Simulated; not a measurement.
# Timings for CFOSi: HF and r²SCAN

CFOSi has 4 atoms, and is taken here with a charge of −1 and with spin multiplicity 3, which need not be its ground state. A run at the r²SCAN-D4/def2-SVPD level (90 basis functions) finished in 4.8 s, on 2 threads of an AMD EPYC (Zen 3). Every run below took under ten seconds.

Neighbour distances: Si–C 1.81 Å, C–O 1.21 Å. No bond of normal length joins COSi and F, which come within 1.78 Å. Single points, computed with an electronic-structure code. Settings: unrestricted. Each run used 2 threads of an AMD EPYC (Zen 3).
- r²SCAN-D4 (def2-SVPD, 90 functions; no search from other starts): 4.8 s; energy −502.27675 hartree
- HF (STO-3G, 24 functions): 1.6 s; energy −494.57051 hartree

No cost ratio is given, since the runs differ in settings. ⟨S²⟩ of the unrestricted determinant reaches 2.36, against 2.00 for a pure spin state.

The r²SCAN-D4/def2-SVPD run was launched with `dft run input.yaml --threads 2 --pin off --max-ram 4350MiB --events-out events.jsonl --progress --plain --runs-dir runs`.

Times are wall-clock times, each measured once on a shared host, where other jobs can slow it. The program was a development build of December 2026, and later builds may differ in speed. Unless noted, its times include a search for a lower state from other starts. The results hold for the settings shown, and need not be converged.
